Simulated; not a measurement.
# How long does CCSD(T) take for MgSO?

MgSO (SMILES [O]1[Mg][S]1) has 3 atoms, and is taken here as neutral and with spin multiplicity 3, which need not be its ground state. A run at the CCSD(T)/def2-TZVPP level (105 basis functions) took 17 s, on 1 thread of an Intel Xeon 6975P-C (Granite Rapids). Every run below took under a minute.

Neighbour distances: Mg–S 2.48 Å, S–O 1.64 Å, Mg–O 1.98 Å. Single points, computed with an electronic-structure code. Settings: unrestricted. Each one ran with 1 thread of an Intel Xeon 6975P-C (Granite Rapids).
- PBE0 (def2-TZVPD, 121 functions; also forces): 6.0 s; energy −673.19133 hartree, dipole 2.58 D
- CCSD(T) (def2-TZVPP, 105 functions; 7 frozen orbitals): 17 s; energy −672.65059 hartree, correlation energy −0.61407 hartree

No ratio is drawn from the two times, since the runs differ in settings.

The CCSD(T)/def2-TZVPP run was launched with `dft run input.yaml --threads 1 --pin off --max-ram 2610MiB --events-out events.jsonl --progress --plain --runs-dir runs`.

Times are wall-clock times, each measured once on a host shared with other jobs, which makes it rough. The times of the program are those of a development build of December 2026. Unless noted, its times include a search for a lower state from other starts. Results belong to these settings; their convergence is not shown here.
